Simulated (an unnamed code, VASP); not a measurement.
# What PBE and r²SCAN cost for BaP3

The system is a crystal of composition BaP3. A relaxation of cell and atoms at the r²SCAN+rVV10 level (8 atoms, 4×4×4 k mesh) finished in 36 min in VASP, with 1 MPI rank on an Intel Xeon Platinum 8559C (Emerald Rapids).

Starting cell: 8 atoms, space group R-3c, edges of 5.864 Å, angles of 77.3°, 23.59 Å³ per atom. Relaxation of cell and atoms, run with VASP 6.6.1. Settings: plane waves to 550 eV with PAW (Ba_sv, P); a 4×4×4 k mesh; no spin polarisation. r²SCAN+rVV10 took 36 min with 1 MPI rank on an Intel Xeon Platinum 8559C (Emerald Rapids). Result: relaxed volume 25.13 Å³/atom, no gap.

The time of r²SCAN+rVV10 includes a first relaxation with PBE, which took 5.2 min.

Starting cell: 8 atoms, space group R-3c, edges of 6.754 Å, angles of 58.7°, 26.41 Å³ per atom. Relaxation of cell and atoms, computed with the unnamed code. Settings: plane waves to 420 eV with PAW; a 3×3×3 k mesh; no spin polarisation. PBE result: relaxed volume 25.33 Å³/atom, no gap.

Each step of the r²SCAN+rVV10 run was launched with `mpirun -np 1 vasp_std > vasp.out`.

Each time is the wall time of a single run on a host shared with other jobs, which makes it rough. The unnamed code was a development build of December 2026. Results belong to these settings; their convergence is not shown here.
